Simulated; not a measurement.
# What PBE and r²SCAN cost for MnRu2Ga

The system is a crystal of composition MnRu2Ga. A relaxation of cell and atoms at the r²SCAN level (4 atoms, 14×14×14 k mesh) needed 6.1 min, on 1 thread of an Arm Neoverse V1. Every run below took under ten minutes.

Starting cell: 4 atoms, space group Fm-3m, edges of 4.219 Å, angles of 60°, 13.28 Å³ per atom. Relaxations of cell and atoms, computed with an electronic-structure code. Further output: populations. Settings: a 14×14×14 k mesh; spin-polarised.
- PBE (plane waves to 420 eV with PAW): 1.7 min on 1 thread of an Arm Neoverse V2; relaxed volume 13.42 Å³/atom, no gap, net moment 2.15 μB
- r²SCAN (plane waves to 500 eV with PAW): 6.1 min on 1 thread of an Arm Neoverse V1; relaxed volume 13.24 Å³/atom, no gap, net moment 2.20 μB

No cost ratio is given, since the runs differ in hardware and settings.

The r²SCAN run was launched with `dft run input.yaml --threads 1 --pin off --max-ram 2560MiB --backend cpu --events-out ev --progress --plain --runs-dir out`.

Times are wall-clock times, each measured once on a shared host, where other jobs can slow it. The times of the program are those of a development build of December 2026. With spin, its times can include a search for a lower state. Some runs may not have reached the lowest state. The results hold for the settings shown, and need not be converged.
